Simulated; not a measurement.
# AlGeN2H6F at 11 levels of theory: results, times and hardware

AlGeN2H6F (SMILES [NH2][GeH]([F])[NH][AlH2]) has 11 atoms, and is taken here as neutral and with spin multiplicity 1. A run at the CCSD(T)/def2-TZVPP level (267 basis functions) finished in 5.6 min, on 4 threads of an Arm Neoverse V1.

Neighbour distances include: Ge–F 1.75 Å, Ge–N 1.80 to 1.82 Å, Al–N 1.78 Å, Ge–H 1.53 Å. Single points, run with an electronic-structure code. Hardware for each run: 4 threads of an Arm Neoverse V1.

| Method | Basis | Energy (hartree) | Correlation energy (hartree) | HOMO–LUMO gap (eV) | Dipole (D) | Wall time | Notes |
| --- | --- | --- | --- | --- | --- | --- | --- |
| LDA | def2-TZVPP (267 functions) | −2526.81424 | – | 4.40 | – | 1.6 s |  |
| revPBE-D4 | def2-TZVPP (267 functions) | −2532.32196 | – | 4.49 | – | 2.6 s |  |
| B97M-V | def2-TZVPP (267 functions) | −2532.09723 | – | 4.97 | – | 11 s |  |
| r²SCAN-D4 | def2-TZVPP (267 functions) | −2532.45495 | – | 5.13 | 2.59 | 7.0 s | also forces |
| HSE06-D4 | def2-TZVPP (267 functions) | −2531.97772 | – | 5.91 | – | 4.8 s |  |
| LC-ωPBE | def2-TZVPP (267 functions) | −2532.11799 | – | 11.58 | – | 3.5 s |  |
| PBE0-D4 | def2-TZVPP (267 functions) | −2531.99362 | – | 6.68 | – | 4.8 s |  |
| B2PLYP | def2-TZVPP (267 functions) | −2531.97005 | – | – | – | 7.5 s | 17 frozen orbitals |
| MP2 | def2-QZVPP (510 functions) | −2530.72455 | −1.33681 | – | – | 33 s | 17 frozen orbitals |
| RPA@PBE | def2-TZVPP (267 functions) | −2530.85300 | −1.60600 | – | – | 8.5 s | 17 frozen orbitals |
| CCSD(T) | def2-TZVPP (267 functions) | −2530.40279 | −1.07523 | – | – | 5.6 min | 17 frozen orbitals |

At the same numerical settings on the same kind of machine, B2PLYP/def2-TZVPP took about 4.7 times as long as LDA/def2-TZVPP, RPA@PBE/def2-TZVPP about 5.3 times and CCSD(T)/def2-TZVPP about 210 times. No ratio to LDA/def2-TZVPP is drawn for r²SCAN-D4/def2-TZVPP or MP2/def2-QZVPP, since the runs differ in settings.

The CCSD(T)/def2-TZVPP run was launched with `dft run in.yaml --threads 4 --pin off --events-out ev --progress --plain --max-ram 10444MiB`.

Times are wall-clock times, each measured once on a host shared with other jobs, which makes it rough. The program was a development build of December 2026, and later builds may differ in speed. Unless noted, its times include a search for a lower state from other starts. The results hold for the settings shown, and need not be converged.
